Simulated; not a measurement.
# SnSi2H3O: results and run times by method

SnSi2H3O (SMILES O1[SiH][SnH]=[SiH]1) has 7 atoms, and is taken here as neutral and with spin multiplicity 2. A run at the r²SCAN-D4/def2-SVP level (91 basis functions) needed 3.9 s, on 2 threads of an Intel Xeon Platinum 8259CL (Cascade Lake). Every run below took under ten seconds.

Neighbour distances: Sn–Si 2.61 Å, Si–O 1.65 Å, Sn–H 1.79 Å, Si–H 1.47 Å. Single points, computed with an electronic-structure code. Settings: unrestricted. Hardware for each run: 2 threads of an Intel Xeon Platinum 8259CL (Cascade Lake).

| Method | Basis | Energy (hartree) | Wall time | Notes |
| --- | --- | --- | --- | --- |
| r²SCAN-D4 | def2-SVP (91 functions) | −870.02874 | 3.9 s | no search from other starts; core potential |
| HF | STO-3G (53 functions) | −6610.00783 | 3.9 s |  |

No cost ratio is given, since the runs differ in settings. ⟨S²⟩ of the unrestricted determinant reaches 1.07, against 0.75 for a pure spin state.

The r²SCAN-D4/def2-SVP run was launched with `dft run input.yaml --threads 2 --pin off --max-ram 4350MiB --events-out events.jsonl --progress --plain --runs-dir runs`.

Each time is the wall time of a single run on a host shared with other jobs, which makes it rough. The program was a development build of December 2026, and later builds may differ in speed. Unless noted, its times include a search for a lower state from other starts. The results hold for the settings shown, and need not be converged.
